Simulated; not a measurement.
# What PBE and RPA@PBE cost for Pb4Te3

Pb4Te3 has 7 atoms, and is taken here as neutral and with spin multiplicity 1. A run at the RPA@PBE/def2-SVP level (182 basis functions) finished in 16 s, on 4 threads of an Arm Neoverse V2, building on an earlier run. Every run below took under a minute.

Neighbour distances: Pb–Pb 3.12 to 3.31 Å, Pb–Te 2.86 to 3.18 Å. Single points, computed with an electronic-structure code. Settings: no search from other starts; core potential; started from an earlier run. Each run used 4 threads of an Arm Neoverse V2.

| Method | Basis | Energy (hartree) | Correlation energy (hartree) | HOMO–LUMO gap (eV) | Wall time | Notes |
| --- | --- | --- | --- | --- | --- | --- |
| PBE-D4 | def2-SVP (182 functions) | −1576.03426 | – | 1.22 | 4.5 s |  |
| r²SCAN-D4 | def2-TZVP (350 functions) | −1576.62570 | – | 1.38 | 24 s |  |
| PBE0-D4 | def2-SVP (182 functions) | −1575.94987 | – | 2.31 | 10 s |  |
| MP2 | def2-SVP (182 functions) | −1569.36815 | −0.76157 | – | 10 s | 28 frozen orbitals |
| RPA@PBE | def2-SVP (182 functions) | −1569.67376 | −1.16329 | – | 16 s | 28 frozen orbitals |

No ratio to PBE-D4/def2-SVP is drawn for the higher levels, because of different settings or a start from an earlier run.

The RPA@PBE/def2-SVP run was launched with `dft run in.yaml --threads 4 --pin off --events-out ev --progress --plain --max-ram 4787MiB`.

Times are wall-clock times, each measured once on a host shared with other jobs, which makes it rough. The times of the program are those of a development build of December 2026. Results belong to these settings; their convergence is not shown here.
